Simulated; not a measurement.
# The cost of calculations on CH8BNOSi

CH8BNOSi (SMILES CB(N)[SiH2]O) has 13 atoms, and is taken here as neutral and with spin multiplicity 1. A run at the CCSD(T)/def2-TZVPP level (278 basis functions) took 3.9 min, on 4 threads of an Arm Neoverse V1. Every run below took under five minutes.

Neighbour distances include: Si–O 1.66 Å, B–Si 2.03 Å, B–N 1.39 Å, B–C 1.57 Å. Single points, run with an electronic-structure code. Each one ran with 4 threads of an Arm Neoverse V1.

| Method | Basis | Energy (hartree) | Correlation energy (hartree) | HOMO–LUMO gap (eV) | Dipole (D) | Wall time | Notes |
| --- | --- | --- | --- | --- | --- | --- | --- |
| PBE-D4 | def2-TZVPP (278 functions) | −487.02511 | – | 4.56 | 3.15 | 2.9 s | also forces |
| r²SCAN-D4 | def2-TZVPP (278 functions) | −487.28441 | – | 5.10 | 3.16 | 5.5 s | also forces |
| PBE0-D4 | def2-TZVPP (278 functions) | −487.07346 | – | 6.74 | – | 3.4 s |  |
| ωB97M-V | def2-TZVPP (278 functions) | −487.31069 | – | 10.71 | 3.20 | 13 s | also forces |
| ωB97X-V | def2-TZVPP (278 functions) | −487.31508 | – | 11.18 | – | 9.0 s |  |
| B2PLYP | def2-TZVPP (278 functions) | −487.14155 | – | – | – | 6.0 s | 9 frozen orbitals |
| MP2 | def2-QZVPP (538 functions) | −486.58050 | −0.92000 | – | – | 29 s | 9 frozen orbitals |
| CCSD(T) | def2-TZVPP (278 functions) | −486.58122 | −0.93945 | – | – | 3.9 min | 9 frozen orbitals |

With matching settings and hardware, r²SCAN-D4/def2-TZVPP took about 1.9 times as long as PBE-D4/def2-TZVPP, and ωB97M-V/def2-TZVPP about 4.5 times. No ratio to PBE-D4/def2-TZVPP is drawn for the other higher levels, since the runs differ in settings.

The CCSD(T)/def2-TZVPP run was launched with `dft run in.yaml --threads 4 --pin off --events-out ev --progress --plain --max-ram 10444MiB`.

Each time is the wall time of a single run on a host shared with other jobs, which makes it rough. The program was a development build of December 2026, and later builds may differ in speed. Unless noted, its times include a search for a lower state from other starts. Results belong to these settings; their convergence is not shown here.
